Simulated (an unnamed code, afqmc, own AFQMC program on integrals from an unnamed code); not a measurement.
AlH2: results and run times by method

AlH2 has 3 atoms, and is taken here with a charge of −1 and with spin multiplicity 3, which need not be its ground state. A run at the CCSD(T)/def2-QZVPPD level (142 basis functions) finished in 16 s in the unnamed code, on 1 thread of an Intel Xeon 6975P-C (Granite Rapids).

Neighbour distances: Al–H 1.70 Å. Single points, computed with the unnamed code.

Method    Basis                        Energy (hartree)  Correlation energy (hartree)  Wall time  Hardware                                            Notes
PBE       aug-cc-pVDZ (45 functions)   −243.42253        –                             2.6 s      1 thread, AMD EPYC 7R13 (Zen 3)                     unrestricted
r²SCAN    aug-cc-pVDZ (45 functions)   −243.53768        –                             1.7 s      1 thread, AMD EPYC 7R13 (Zen 3)                     unrestricted
HF        aug-cc-pVDZ (45 functions)   −243.01753        –                             0.49 s     1 thread, AMD EPYC 7R13 (Zen 3)                     unrestricted
B3LYP     aug-cc-pVDZ (45 functions)   −243.58840        –                             2.8 s      1 thread, AMD EPYC 7R13 (Zen 3)                     unrestricted
PBE0      aug-cc-pVDZ (45 functions)   −243.44767        –                             2.5 s      1 thread, AMD EPYC 7R13 (Zen 3)                     unrestricted
ωB97M-V   aug-cc-pVDZ (45 functions)   −243.52713        –                             3.3 s      1 thread, AMD EPYC 7R13 (Zen 3)                     unrestricted
B2PLYP    aug-cc-pVDZ (45 functions)   −243.43390        –                             0.88 s     1 thread, AMD EPYC 7R13 (Zen 3)                     5 frozen orbitals; unrestricted
MP2       6-31G (17 functions)         −243.01159        −0.03569                      0.12 s     1 thread, Intel Xeon 6975P-C (Granite Rapids)       no frozen orbitals; unrestricted; also forces
RPA@PBE   aug-cc-pVDZ (45 functions)   −243.18241        −0.17766                      3.5 s      1 thread, AMD EPYC 7R13 (Zen 3)                     5 frozen orbitals; unrestricted
CCSD(T)   aug-cc-pVDZ (45 functions)   −243.11220        −0.09468                      2.2 s      1 thread, AMD EPYC 7R13 (Zen 3)                     5 frozen orbitals; unrestricted
CCSD(T)   def2-QZVPPD (142 functions)  −243.13756        −0.10791                      16 s       1 thread, Intel Xeon 6975P-C (Granite Rapids)       5 frozen orbitals; unrestricted
CCSDT(Q)  aug-cc-pVDZ (45 functions)   −243.11311        −0.09559                      16 s       1 thread, AMD EPYC 7R13 (Zen 3)                     5 frozen orbitals; unrestricted
CCSDTQ    aug-cc-pVDZ (45 functions)   −243.11313        −0.09560                      30 s       1 × NVIDIA H100 + 2 threads, AMD EPYC 7R13 (Zen 3)  5 frozen orbitals; unrestricted
full CI   6-31++G** (35 functions)     −243.07808        –                             19 s       1 thread, Intel Xeon 6975P-C (Granite Rapids)       5 frozen orbitals; restricted open-shell

No ratio to PBE/aug-cc-pVDZ is drawn for the higher levels, because of different hardware or settings or searches for a lower state. The highest filled level lies above zero in at least one run, where the extra charge is then held only by the finite basis. CCSDTQ/aug-cc-pVDZ lies 0.93 millihartree below CCSD(T)/aug-cc-pVDZ. A busy host probably lengthened the run of CCSDTQ/aug-cc-pVDZ.

The geometry is the same as above. Single point, run with afqmc (an in-house AFQMC program). Settings: 6-31++G** (34 functions); unrestricted; 6 correlated electrons; integrals made beforehand. AFQMC/HF (phaseless, with the HF trial state; statistical error 0.74 millihartree) result: energy −243.07708 hartree.

The CCSD(T)/def2-QZVPPD run was launched with:
    dft run in.yaml --threads 1 --pin off --events-out ev --progress --plain --max-ram 1843MiB

Each time is the wall time of a single run on a host shared with other jobs, which makes it rough. Other jobs may have used the GPU too. The unnamed code was a development build of December 2026, and later builds may differ in speed. Unless noted, its times include a search for a lower state from other starts. The results hold for the settings shown, and need not be converged.
